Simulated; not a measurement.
GaBH3OF at 11 levels of theory: results, times and hardware

GaBH3OF (SMILES [BH2][Ga]([OH])[F]) has 7 atoms, and is taken here as neutral and with spin multiplicity 1. A run at the CCSD(T)/def2-TZVPP level (183 basis functions) needed 85 s, on 2 threads of an Arm Neoverse V1.

Neighbour distances include: Ga–F 1.77 Å, Ga–O 1.78 Å, Ga–B 2.07 Å, O–H 0.96 Å. Single points, run with an electronic-structure code. Each run used 2 threads of an Arm Neoverse V1.

Method     Basis                       Energy (hartree)  Correlation energy (hartree)  HOMO–LUMO gap (eV)  Dipole (D)  Wall time  Notes
LDA        def2-TZVPP (183 functions)  −2122.19377       –                             3.22                –           1.2 s
BLYP-D4    def2-TZVPP (183 functions)  −2126.75049       –                             3.39                –           2.4 s
B97M-V     def2-TZVPP (183 functions)  −2126.28231       –                             4.05                –           9.0 s
r²SCAN-D4  def2-TZVPP (183 functions)  −2126.59670       –                             4.08                1.63        4.7 s      also forces
HSE06-D4   def2-TZVPP (183 functions)  −2126.22664       –                             5.01                –           3.1 s
LC-ωPBE    def2-TZVPP (183 functions)  −2126.33407       –                             10.94               –           2.6 s
PBE0-D4    def2-TZVPP (183 functions)  −2126.23676       –                             5.80                –           2.9 s
PBE-QIDH   def2-TZVPP (183 functions)  −2125.87404       –                             –                   –           5.5 s      12 frozen orbitals
MP2        def2-QZVPP (350 functions)  −2125.28128       −1.11242                      –                   –           18 s       12 frozen orbitals
RPA@PBE    def2-TZVPP (183 functions)  −2125.31974       −1.26828                      –                   –           7.5 s      12 frozen orbitals
CCSD(T)    def2-TZVPP (183 functions)  −2124.97264       −0.85403                      –                   –           85 s       12 frozen orbitals

With matching settings and hardware, PBE-QIDH/def2-TZVPP took about 4.4 times as long as LDA/def2-TZVPP, RPA@PBE/def2-TZVPP about 6.0 times and CCSD(T)/def2-TZVPP about 68 times. No ratio to LDA/def2-TZVPP is drawn for r²SCAN-D4/def2-TZVPP or MP2/def2-QZVPP, since the runs differ in settings.

The CCSD(T)/def2-TZVPP run was launched with:
    dft run in.yaml --threads 2 --pin off --events-out ev --progress --plain --max-ram 4352MiB

Each time is the wall time of a single run on a host shared with other jobs, which makes it rough. The times of the program are those of a development build of December 2026. Unless noted, its times include a search for a lower state from other starts. Results belong to these settings; their convergence is not shown here.
